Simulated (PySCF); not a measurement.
# What KT3 and PBE0 cost for C7H6F2O

C7H6F2O (SMILES COc1cccc(F)c1F) has 16 atoms, and is taken here as neutral and with spin multiplicity 1. An NMR calculation at the PBE0/pcSseg-1 level (200 basis functions) took 51 s in PySCF, on 1 thread of an Arm Neoverse V1.

Neighbour distances: C–F 1.34 Å, C–O 1.35 to 1.41 Å, C–C 1.38 to 1.40 Å, C–H 1.08 to 1.09 Å. NMR calculations with fields on a grid, computed with PySCF 2.14.0 (with in-house routines). Settings: density fitting.
- KT3 (pcseg-1, 170 functions): 34 s on 1 thread of an Arm Neoverse V2; mean C shielding 75.8 ppm, mean H shielding 26.64 ppm, HOMO–LUMO gap 4.65 eV
- PBE0 (pcSseg-1, 200 functions; also field gradients): 51 s on 1 thread of an Arm Neoverse V1; mean C shielding 61.2 ppm, mean H shielding 26.25 ppm, HOMO–LUMO gap 6.53 eV

No ratio is drawn from the two times, since the runs differ in hardware and settings.

Times are wall-clock times, each measured once on a host shared with other jobs, which makes it rough. Results belong to these settings; their convergence is not shown here.
